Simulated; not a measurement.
C7H7O at 3 levels of theory: results, times and hardware

C7H7O (SMILES C1=C[C+]2OC=CC2C1) has 15 atoms, and is taken here with a charge of +1 and with spin multiplicity 1. A run at the CCSD(T)/def2-SVP level (147 basis functions) needed 61 s, on 4 threads of an Arm Neoverse N1. Every run below took under five minutes.

Neighbour distances: C–O 1.28 to 1.42 Å, C–C 1.34 to 1.54 Å, C–H 1.09 to 1.11 Å. Single points, computed with an electronic-structure code. Each one ran with 4 threads of an Arm Neoverse N1.

Method   Basis                       Energy (hartree)  Correlation energy (hartree)  Wall time  Notes
MP2      def2-TZVPP (346 functions)  −345.15293        −1.30661                      20 s       8 frozen orbitals
CCSD(T)  def2-SVP (147 functions)    −344.63236        −1.17560                      61 s       8 frozen orbitals

No cost ratio is given, since the runs differ in settings.

Another geometry was used too. Neighbour distances: C–O 1.29 to 1.38 Å, C–C 1.34 to 1.54 Å, C–H 1.07 to 1.10 Å. Single point, computed with an electronic-structure code. Settings: def2-SVP (147 functions); no search from other starts. r²SCAN-D4 took 3.3 s on 4 threads of an Arm Neoverse N1. Result: energy −345.40573 hartree.

The CCSD(T)/def2-SVP run was launched with:
    dft run input.yaml --threads 4 --pin off --max-ram 7830MiB --events-out events.jsonl --progress --plain --runs-dir runs

Times are wall-clock times, each measured once on a host shared with other jobs, which makes it rough. The times of the program are those of a development build of December 2026. Unless noted, its times include a search for a lower state from other starts. Results belong to these settings; their convergence is not shown here.
